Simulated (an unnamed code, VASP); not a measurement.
How long does r²SCAN take for V10?

The system is an interface cell of composition V10. A relaxation of the atoms and part of the cell at the r²SCAN level (10 atoms, 14×8×5 k mesh) took 1.8 min in the unnamed code, on 4 threads of an AMD EPYC 9R45 (Zen 5).

Starting cell: 10 atoms, edges of 2.584, 4.220 and 12.669 Å, angles of 90°. Relaxation of the atoms and part of the cell, computed with the unnamed code. Further output: fields on a grid. Settings: plane waves to 500 eV with PAW (an earlier set); a 14×8×5 k mesh; no spin polarisation. r²SCAN took 1.8 min on 4 threads of an AMD EPYC 9R45 (Zen 5). Result: no gap.

Another structure of this composition: 10 atoms, edges of 4.239, 4.239 and 8.880 Å, angles of 90°, 90° and 120°. Single point with forces and stress, run with VASP 6.6.1. Settings: plane waves to 400 eV with PAW (V_sv); a 12×12×6 k mesh; no spin polarisation; PBE. Result: no gap, largest force 0.010 eV/Å.

The r²SCAN run was launched with:
    dft run input.yaml --threads 4 --pin off --max-ram 10240MiB --backend cpu --events-out ev --progress --plain --runs-dir out

Times are wall-clock times, each measured once on a host shared with other jobs, which makes it rough. The unnamed code was a development build of December 2026, and later builds may differ in speed. Results belong to these settings; their convergence is not shown here.
